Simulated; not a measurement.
# The cost of calculations on Ga48N47H

The system is a supercell of composition Ga48N47H with a charge of +2 per cell. A run at the HSE06 level (96 atoms, 1×1×1 shifted k mesh) finished in 27 s, on one NVIDIA H100 GPU and 4 threads of an AMD EPYC 7R13 (Zen 3), building on an earlier run. Every run below took under a minute.

Cell: 96 atoms, edges of 11.150, 11.150 and 10.487 Å, angles of 90°, 90° and 120°, 11.76 Å³ per atom. Single points with forces, run with an electronic-structure code. Settings: a 1×1×1 shifted k mesh; no spin polarisation. Each run used one NVIDIA H100 GPU and 4 threads of an AMD EPYC 7R13 (Zen 3).
- PBE (plane waves to 420 eV with PAW (an earlier set); started from an earlier run): 3.0 s; gap 2.79 eV, largest force 0.020 eV/Å
- r²SCAN (plane waves to 500 eV with PAW (an earlier set)): 3.8 s; gap 3.16 eV, largest force 0.214 eV/Å
- HSE06 (plane waves to 420 eV with PAW (an earlier set); started from an earlier run; also populations and analysis of states): 27 s; gap 3.97 eV, largest force 0.335 eV/Å

No ratio to PBE is drawn for r²SCAN or HSE06, since the runs differ in settings. The gap is 1.18 eV wider with HSE06 than with PBE.

Each time is the wall time of a single run on a host shared with other jobs, which makes it rough. Other jobs may have used the GPU too. The program was a development build of December 2026, and later builds may differ in speed. Gaps lie between the cell's highest filled and lowest empty level on the k mesh. Results belong to these settings; their convergence is not shown here.
